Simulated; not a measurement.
# What PBE and CCSD(T) cost for C3H4N2O

C3H4N2O (SMILES CN=C(O)C#N) has 10 atoms, and is taken here as neutral and with spin multiplicity 1. A run at the CCSD(T)/def2-TZVPP level (242 basis functions) took 2.8 min, on 4 threads of an Arm Neoverse V1.

Neighbour distances include: C–O 1.34 Å, C–N 1.15 to 1.44 Å, C–C 1.45 Å, O–H 0.97 Å. Single points, computed with an electronic-structure code. Hardware for each run: 4 threads of an Arm Neoverse V1.

| Method | Basis | Energy (hartree) | Correlation energy (hartree) | HOMO–LUMO gap (eV) | Dipole (D) | Wall time | Notes |
| --- | --- | --- | --- | --- | --- | --- | --- |
| PBE-D4 | def2-TZVPP (242 functions) | −301.19670 | – | 4.45 | 3.01 | 2.4 s | also forces |
| r²SCAN-D4 | def2-TZVPP (242 functions) | −301.37497 | – | 4.89 | 3.07 | 4.3 s | also forces |
| B3LYP-D4 | def2-TZVPP (242 functions) | −301.55320 | – | 6.34 | 3.00 | 3.7 s | also forces |
| PBE0-D4 | def2-TZVPP (242 functions) | −301.19662 | – | 6.79 | – | 2.5 s |  |
| ωB97X-V | def2-TZVPP (242 functions) | −301.44089 | – | 11.39 | – | 6.5 s |  |
| B2PLYP | def2-TZVPP (242 functions) | −301.31176 | – | – | – | 5.5 s | 6 frozen orbitals |
| MP2 | def2-QZVPP (462 functions) | −300.97098 | −1.17587 | – | – | 22 s | 6 frozen orbitals |
| CCSD(T) | def2-TZVPP (242 functions) | −300.94938 | −1.16716 | – | – | 2.8 min | 6 frozen orbitals |

With matching settings and hardware, r²SCAN-D4/def2-TZVPP took about 1.8 times as long as PBE-D4/def2-TZVPP, and B3LYP-D4/def2-TZVPP about 1.5 times. No ratio to PBE-D4/def2-TZVPP is drawn for the other higher levels, since the runs differ in settings.

The CCSD(T)/def2-TZVPP run was launched with `dft run in.yaml --threads 4 --pin off --events-out ev --progress --plain --max-ram 10444MiB`.

Each time is the wall time of a single run on a host shared with other jobs, which makes it rough. The times of the program are those of a development build of December 2026. Unless noted, its times include a search for a lower state from other starts. The results hold for the settings shown, and need not be converged.
